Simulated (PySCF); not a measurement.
# The cost of calculations on C8H10Ge

C8H10Ge (SMILES C#C[C]1=C(CC)C=[CH][GeH2]1) has 19 atoms, and is taken here as neutral and with spin multiplicity 1. An NMR calculation at the PBE0/pcSseg-1 level (227 basis functions) needed 48 s in PySCF, on 1 thread of an Arm Neoverse V2.

Neighbour distances: Ge–C 1.94 to 1.96 Å, C–C 1.22 to 1.53 Å, Ge–H 1.54 Å, C–H 1.07 to 1.10 Å. NMR calculations, computed with PySCF 2.14.0 (with in-house routines). Settings: pcSseg-1 (227 functions); density fitting. Each one ran with 1 thread of an Arm Neoverse V2.
- PBE0 (also field gradients and a triplet excitation): 48 s; mean C shielding 81.9 ppm, mean H shielding 27.77 ppm, HOMO–LUMO gap 4.50 eV
- ωB97X-D: 57 s; mean C shielding 82.2 ppm, mean H shielding 27.92 ppm, HOMO–LUMO gap 7.91 eV

No ratio is drawn from the two times, since the runs differ in settings.

Each time is the wall time of a single run on a shared host, where other jobs can slow it. The results hold for the settings shown, and need not be converged.
